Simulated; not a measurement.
# Timings for Ga63SnAs64: r²SCAN and HSE06

The system is a supercell of composition Ga63SnAs64 with a charge of −1 per cell. A run at the HSE06 level (128 atoms, 1×1×1 shifted k mesh) finished in 4.4 min, on one NVIDIA GB200 GPU and 8 threads of an Arm Neoverse V2.

Cell: 128 atoms, edges of 16.009 Å, angles of 60°, 22.67 Å³ per atom. Single points with forces, populations and analysis of states, computed with an electronic-structure code. Settings: a 1×1×1 shifted k mesh; no spin polarisation; symmetry off. Hardware for each run: one NVIDIA GB200 GPU and 8 threads of an Arm Neoverse V2.

| Method | Basis | Gap (eV) | Largest force (eV/Å) | Wall time |
| --- | --- | --- | --- | --- |
| r²SCAN | PAW, 500 eV | 0.17 | 0.056 | 15 s |
| HSE06 | PAW, 420 eV | – | 0.080 | 4.4 min |

No cost ratio is given, since the runs differ in settings. At one k point in this cell, the results of HSE06 may be off.

The HSE06 run was launched with `dft run in.yaml --threads 8 --pin off --max-ram 118750MiB --runs-dir r --events-out ev --progress --plain --backend cuda --devices 0, --max-vram 170GiB`.

Times are wall-clock times, each measured once on a host shared with other jobs, which makes it rough. Other jobs may have used the GPU too. The times of the program are those of a development build of December 2026. Gaps lie between the cell's highest filled and lowest empty level on the k mesh. Results belong to these settings; their convergence is not shown here.
